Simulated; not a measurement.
# C2H7FInO at 4 levels of theory: results, times and hardware

C2H7FInO (SMILES C[CH2][In]([OH2+])[F]) has 12 atoms, and is taken here with a charge of +1 and with spin multiplicity 1. A run at the CCSD(T)/def2-SVP level (117 basis functions) finished in 20 s, on 2 threads of an Intel Xeon Platinum 8259CL (Cascade Lake).

Neighbour distances include: In–F 1.95 Å, In–O 2.28 Å, In–C 2.17 Å, C–C 1.52 Å. Single points, computed with an electronic-structure code. Settings: core potential. Each one ran with 2 threads of an Intel Xeon Platinum 8259CL (Cascade Lake).
- PBE0 (def2-SVPD, 174 functions; also forces): 9.0 s; energy −444.96650 hartree, HOMO–LUMO gap 6.62 eV
- MP2 (def2-TZVPP, 272 functions; 8 frozen orbitals): 9.9 s; energy −444.37722 hartree, correlation energy −1.12968 hartree
- CCSD(T) (def2-SVP, 117 functions; 8 frozen orbitals): 20 s; energy −443.74552 hartree, correlation energy −0.81525 hartree

No ratio to PBE0/def2-SVPD is drawn for MP2/def2-TZVPP or CCSD(T)/def2-SVP, since the runs differ in settings.

Another geometry was used too. Neighbour distances include: In–F 2.00 Å, In–O 2.36 Å, In–C 2.44 Å, C–C 1.47 Å. Single point, computed with an electronic-structure code. Settings: def2-SVP (117 functions); no search from other starts; core potential. r²SCAN-D4 took 2.2 s on 2 threads of an Intel Xeon Platinum 8259CL (Cascade Lake). Result: energy −445.14352 hartree, HOMO–LUMO gap 4.03 eV.

The CCSD(T)/def2-SVP run was launched with `dft run input.yaml --threads 2 --pin off --max-ram 4350MiB --events-out events.jsonl --progress --plain --runs-dir runs`.

Each time is the wall time of a single run on a shared host, where other jobs can slow it. The program was a development build of December 2026, and later builds may differ in speed. Unless noted, its times include a search for a lower state from other starts. Results belong to these settings; their convergence is not shown here.
